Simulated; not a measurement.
# The cost of calculations on ZnBSi2H7

ZnBSi2H7 has 11 atoms, and is taken here as neutral and with spin multiplicity 1. A run at the r²SCAN-D4/def2-SVP level (116 basis functions) finished in 3.6 s, on 2 threads of an Arm Neoverse V1.

Neighbour distances: Zn–Si 2.41 Å, Si–Si 2.30 Å, Si–H 1.47 to 1.59 Å, B–H 1.18 to 1.36 Å. Single points, computed with an electronic-structure code. Each run used 2 threads of an Arm Neoverse V1.
- r²SCAN-D4 (def2-SVP, 116 functions; no search from other starts): 3.6 s; energy −2386.78650 hartree
- HF (STO-3G, 48 functions): 1.4 s; energy −2356.81089 hartree

No cost ratio is given, since the runs differ in settings.

The r²SCAN-D4/def2-SVP run was launched with `dft run input.yaml --threads 2 --pin off --max-ram 4350MiB --events-out events.jsonl --progress --plain --runs-dir runs`.

Each time is the wall time of a single run on a shared host, where other jobs can slow it. The times of the program are those of a development build of December 2026. Unless noted, its times include a search for a lower state from other starts. The results hold for the settings shown, and need not be converged.
